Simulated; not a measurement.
Timings for C2H4AlO: HF and r²SCAN

C2H4AlO (SMILES C[CH][Al+][O-]) has 8 atoms, and is taken here as neutral and with spin multiplicity 2. A run at the r²SCAN-D4/def2-SVP level (80 basis functions) finished in 3.3 s, on 2 threads of an Intel Xeon at 2.5 GHz (Skylake/Cascade Lake). Every run below took under ten seconds.

Neighbour distances: Al–O 1.57 Å, Al–C 1.95 Å, C–C 1.49 Å, C–H 1.09 Å. Single points, computed with an electronic-structure code. Settings: unrestricted. Each run used 2 threads of an Intel Xeon at 2.5 GHz (Skylake/Cascade Lake).

Method     Basis                    Energy (hartree)  Wall time  Notes
r²SCAN-D4  def2-SVP (80 functions)  −395.89951        3.3 s      no search from other starts
HF         STO-3G (28 functions)    −389.87984        1.1 s

No cost ratio is given, since the runs differ in settings.

The r²SCAN-D4/def2-SVP run was launched with:
    dft run input.yaml --threads 2 --pin off --max-ram 4350MiB --events-out events.jsonl --progress --plain --runs-dir runs

Times are wall-clock times, each measured once on a host shared with other jobs, which makes it rough. The times of the program are those of a development build of December 2026. Unless noted, its times include a search for a lower state from other starts. The results hold for the settings shown, and need not be converged.
